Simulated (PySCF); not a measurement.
# C5H10GeN2Si at 2 levels of theory: results, times and hardware

C5H10GeN2Si (SMILES [SiH3][NH][GeH2][c]1ccncc1) has 19 atoms, and is taken here as neutral and with spin multiplicity 1. An NMR calculation at the PBE0/pcSseg-1 level (234 basis functions) needed 2.3 min in PySCF, on 1 thread of an Intel Xeon at 2.5 GHz.

Neighbour distances include: Ge–N 1.84 Å, Ge–C 1.95 Å, Si–N 1.74 Å, C–N 1.33 Å. NMR calculations, run with PySCF 2.14.0 (with in-house routines). Settings: pcSseg-1 (234 functions); density fitting. Hardware for each run: 1 thread of an Intel Xeon at 2.5 GHz.
- PBE: 2.9 min; mean C shielding 36.4 ppm, mean H shielding 25.52 ppm, HOMO–LUMO gap 3.64 eV
- PBE0 (continuum solvent, tetrahydrofuran): 2.3 min; mean C shielding 37.5 ppm, mean H shielding 25.51 ppm, HOMO–LUMO gap 5.92 eV

No cost ratio is given, since the runs differ in settings.

Times are wall-clock times, each measured once on a shared host, where other jobs can slow it. Results belong to these settings; their convergence is not shown here.
